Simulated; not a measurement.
# ZrCu: results and run times by method

The system is a crystal of composition ZrCu. A relaxation of cell and atoms at the r²SCAN level (4 atoms, 12×12×10 k mesh) took 1.7 min, on 1 thread of an Intel Xeon 6975P-C (Granite Rapids). Every run below took under five minutes.

Starting cell: 4 atoms, space group P6_3/mmc, edges of 4.251, 4.251 and 4.760 Å, angles of 90°, 90° and 120°, 18.63 Å³ per atom. Relaxation of cell and atoms, run with an electronic-structure code. Further output: fields on a grid. Settings: plane waves to 500 eV with PAW; a 12×12×10 k mesh; no spin polarisation. r²SCAN took 1.7 min on 1 thread of an Intel Xeon 6975P-C (Granite Rapids). Result: relaxed volume 18.64 Å³/atom, no gap.

Starting cell: 4 atoms, space group P6_3/mmc, edges of 4.486, 4.486 and 5.416 Å, angles of 90°, 90° and 120°, 23.59 Å³ per atom. Relaxation of cell and atoms, run with an electronic-structure code. Settings: plane waves to 420 eV with PAW; a 6×6×4 k mesh; no spin polarisation. PBEsol took 24 s on 1 thread of an Arm Neoverse V2. Result: relaxed volume 18.17 Å³/atom, no gap.

The r²SCAN run was launched with `dft run input.yaml --threads 1 --pin off --max-ram 2560MiB --backend cpu --events-out ev --progress --plain --runs-dir out`.

Each time is the wall time of a single run on a shared host, where other jobs can slow it. The program was a development build of December 2026, and later builds may differ in speed. The results hold for the settings shown, and need not be converged.
